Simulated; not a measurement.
How long does MP2 take for CH2AlFO?

CH2AlFO (SMILES [CH2][O][Al+][F]) has 6 atoms, and is taken here with a charge of +1 and with spin multiplicity 2. A run at the MP2/def2-TZVPP level (163 basis functions) took 5.4 s, on 1 thread of an Intel Xeon at 2.7 GHz. Every run below took under ten seconds.

Neighbour distances: Al–F 1.65 Å, Al–O 1.86 Å, C–O 1.24 Å, C–H 1.11 Å. Single points, computed with an electronic-structure code. Settings: unrestricted. Each one ran with 1 thread of an Intel Xeon at 2.7 GHz.

Method   Basis                       Energy (hartree)  Correlation energy (hartree)  Wall time  Notes
PBE0     def2-TZVPD (178 functions)  −456.32500        –                             9.6 s      also forces
MP2      def2-TZVPP (163 functions)  −455.83076        −0.66818                      5.4 s      8 frozen orbitals
CCSD(T)  def2-SVP (70 functions)     −455.36563        −0.55419                      8.7 s      8 frozen orbitals

No ratio to PBE0/def2-TZVPD is drawn for MP2/def2-TZVPP or CCSD(T)/def2-SVP, since the runs differ in settings.

Another geometry was used too. Neighbour distances: Al–F 1.63 Å, Al–O 1.76 Å, C–O 1.26 Å, C–H 1.09 Å. Single point, computed with an electronic-structure code. Settings: def2-SVP (70 functions); unrestricted; no search from other starts. r²SCAN-D4 took 2.1 s on 1 thread of an Intel Xeon at 2.7 GHz. Result: energy −456.16844 hartree.

The MP2/def2-TZVPP run was launched with:
    dft run input.yaml --threads 1 --pin off --max-ram 2610MiB --events-out events.jsonl --progress --plain --runs-dir runs

Each time is the wall time of a single run on a shared host, where other jobs can slow it. The times of the program are those of a development build of December 2026. Unless noted, its times include a search for a lower state from other starts. Results belong to these settings; their convergence is not shown here.
